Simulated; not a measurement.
How long does PBE0 take for Ge2H6Te?

Ge2H6Te has 9 atoms, and is taken here with a charge of +1 and with spin multiplicity 2. A run at the PBE0-D4/def2-TZVP level (182 basis functions) took 3.4 s, on 4 threads of an Intel Xeon Platinum 8581C (Emerald Rapids), building on an earlier run. Every run below took under ten seconds.

Neighbour distances: Ge–Te 2.59 Å, Ge–H 1.55 Å. Single points, run with an electronic-structure code. Settings: def2-TZVP (182 functions); unrestricted; no search from other starts; core potential; started from an earlier run. Each one ran with 4 threads of an Intel Xeon Platinum 8581C (Emerald Rapids).

Method     Energy (hartree)  Wall time
PBE-D4     −4424.72463       1.6 s
r²SCAN-D4  −4425.45389       3.7 s
PBE0-D4    −4424.85604       3.4 s

No ratio to PBE-D4 is drawn for r²SCAN-D4 or PBE0-D4, because of a start from an earlier run.

The PBE0-D4 run was launched with:
    dft run in.yaml --threads 4 --pin off --events-out ev --progress --plain --max-ram 3916MiB

Times are wall-clock times, each measured once on a shared host, where other jobs can slow it. The program was a development build of December 2026, and later builds may differ in speed. Results belong to these settings; their convergence is not shown here.
